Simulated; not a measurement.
# ZnB32P32 at 2 levels of theory: results, times and hardware

The system is a supercell of composition ZnB32P32 with a charge of −1 per cell. A run at the HSE06 level (65 atoms, 1×1×1 shifted k mesh) needed 6.2 min, on 7 threads of an Arm Neoverse V2. Every run below took under ten minutes.

Cell: 65 atoms, edges of 9.040 Å, angles of 90°, 11.37 Å³ per atom. Single point with forces, populations and analysis of states, run with an electronic-structure code. Settings: plane waves to 420 eV with PAW; a 1×1×1 shifted k mesh; spin-polarised; symmetry off. HSE06 took 6.2 min on 7 threads of an Arm Neoverse V2. Result: largest force 0.131 eV/Å.

At one k point in this cell, the results of HSE06 may be off.

Starting cell: 65 atoms, edges of 9.040 Å, angles of 90°, 11.37 Å³ per atom. Its atoms' positions may differ from those above. Relaxation of the atoms, run with an electronic-structure code. Further output: populations. Settings: plane waves to 420 eV with PAW; a 1×1×1 shifted k mesh; spin-polarised; symmetry off. PBEsol took 72 s on 7 threads of an Arm Neoverse V2. Result: gap 0.03 eV, net moment 0.98 μB.

The HSE06 run was launched with `dft run in.yaml --threads 7 --pin off --max-ram 13300MiB --runs-dir r --events-out ev --progress --plain`.

Each time is the wall time of a single run on a host shared with other jobs, which makes it rough. The program was a development build of December 2026, and later builds may differ in speed. With spin, its times can include a search for a lower state. Gaps lie between the cell's highest filled and lowest empty level on the k mesh. The results hold for the settings shown, and need not be converged.
